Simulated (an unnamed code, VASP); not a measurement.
# How long does B3LYP take for IrSn2?

The system is a crystal of composition IrSn2. A run at the B3LYP level (3 atoms, 4×4×4 k mesh) took 46 s in the unnamed code, on 2 threads of an Arm Neoverse V1.

Cell: 3 atoms, space group Fm-3m, edges of 4.482 Å, angles of 60°, 21.22 Å³ per atom. Single points with forces and stress, run with the unnamed code. Settings: no spin polarisation.

| Method | Basis | k mesh | Gap (eV) | Pressure (GPa) | Wall time | Hardware | Notes |
| --- | --- | --- | --- | --- | --- | --- | --- |
| PBE | PAW, 420 eV | 7×7×7 | none | 5.3 | 1.1 s | 2 threads, Arm Neoverse V1 |  |
| r²SCAN | PAW, 500 eV | 4×4×4 | none | 0.5 | 8.5 s | 2 threads, Arm Neoverse V1 | also bands on a path and fields on a grid |
| HF | PAW, 420 eV | 4×4×4 | none | 1.2 | 52 s | 2 threads, Intel Xeon Platinum 8259CL (Cascade Lake) |  |
| B3LYP | PAW, 420 eV | 4×4×4 | none | 5.8 | 46 s | 2 threads, Arm Neoverse V1 |  |
| r²SCAN0 | PAW, 500 eV | 4×4×4 | none | −3.2 | 24 s | 2 threads, Arm Neoverse V1 |  |
| r²SCAN50 | PAW, 500 eV | 4×4×4 | none | −6.7 | 31 s | 2 threads, Arm Neoverse V1 |  |

No ratio to PBE is drawn for the higher levels, since the runs differ in settings.

The starting cell is the same as above. Relaxations of cell and atoms, computed with VASP 6.6.1. Settings: a 9×9×9 k mesh; no spin polarisation.

| Method | Basis | Relaxed volume (Å³/atom) | Gap (eV) |
| --- | --- | --- | --- |
| LDA | PAW (Ir, Sn_d), 500 eV | 20.94 | none |
| r²SCAN | PAW (Ir, Sn_d), 600 eV | 21.57 | none |

The B3LYP run was launched with `dft run input.yaml --threads 2 --pin off --max-ram 5632MiB --backend cpu --events-out ev --progress --plain --runs-dir out`.

Times are wall-clock times, each measured once on a shared host, where other jobs can slow it. The unnamed code was a development build of December 2026, and later builds may differ in speed. Results belong to these settings; their convergence is not shown here.
